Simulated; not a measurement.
C2H5OSi: results and run times by method

C2H5OSi has 9 atoms, and is taken here with a charge of +1 and with spin multiplicity 1. A run at the CCSD(T)/def2-TZVPP level (205 basis functions) took 63 s, on 2 threads of an Arm Neoverse V1. Every run below took under five minutes.

Neighbour distances include: Si–C 1.76 Å, C–O 1.13 Å, C–C 1.34 Å, Si–H 1.47 Å. No bond of normal length joins C2H3OSi and H2, which come within 2.11 Å. Single points, computed with an electronic-structure code. Settings: def2-TZVPP (205 functions). Each run used 2 threads of an Arm Neoverse V1.

Method     Energy (hartree)  Correlation energy (hartree)  HOMO–LUMO gap (eV)  Wall time  Notes
PBE-D4     −443.33104        –                             –                   2.2 s
r²SCAN-D4  −443.54697        –                             –                   4.0 s
B3LYP-D4   −443.69238        –                             –                   2.5 s
PBE0-D4    −443.35801        –                             6.01                2.8 s
ωB97M-V    −443.57225        –                             –                   9.0 s
CCSD(T)    −442.90416        −0.71700                      –                   63 s       8 frozen orbitals

At the same numerical settings on the same kind of machine, r²SCAN-D4 took about 1.9 times as long as PBE-D4, ωB97M-V about 4.2 times and CCSD(T) about 29 times.

The CCSD(T) run was launched with:
    dft run in.yaml --threads 2 --pin off --events-out ev --progress --plain --max-ram 4352MiB

Each time is the wall time of a single run on a shared host, where other jobs can slow it. The program was a development build of December 2026, and later builds may differ in speed. Unless noted, its times include a search for a lower state from other starts. The results hold for the settings shown, and need not be converged.
